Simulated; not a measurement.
C5H7NO3: results and run times by method

C5H7NO3 (SMILES COC(=O)C=CC(N)=O) has 16 atoms, and is taken here as neutral and with spin multiplicity 1. A run at the CCSD(T)/def2-SVP level (161 basis functions) took 92 s, on 4 threads of an Arm Neoverse V1. Every run below took under five minutes.

Neighbour distances include: C–O 1.21 to 1.43 Å, C–N 1.37 Å, C–C 1.34 to 1.50 Å, N–H 1.01 Å. Single points, computed with an electronic-structure code. Each one ran with 4 threads of an Arm Neoverse V1.

Method   Basis                       Energy (hartree)  Correlation energy (hartree)  Wall time  Notes
MP2      def2-TZVPP (377 functions)  −474.35053        −1.69153                      16 s       9 frozen orbitals
CCSD(T)  def2-SVP (161 functions)    −473.56631        −1.45973                      92 s       9 frozen orbitals

No cost ratio is given, since the runs differ in settings.

Another geometry was used too. Neighbour distances include: C–O 1.21 to 1.42 Å, C–N 1.36 Å, C–C 1.33 to 1.49 Å, N–H 1.00 to 1.01 Å. Single point, run with an electronic-structure code. Settings: def2-SVP (161 functions); no search from other starts. r²SCAN-D4 took 2.8 s on 4 threads of an Arm Neoverse V1. Result: energy −474.57382 hartree.

The CCSD(T)/def2-SVP run was launched with:
    dft run input.yaml --threads 4 --pin off --max-ram 7830MiB --events-out events.jsonl --progress --plain --runs-dir runs

Each time is the wall time of a single run on a host shared with other jobs, which makes it rough. The times of the program are those of a development build of December 2026. Unless noted, its times include a search for a lower state from other starts. The results hold for the settings shown, and need not be converged.
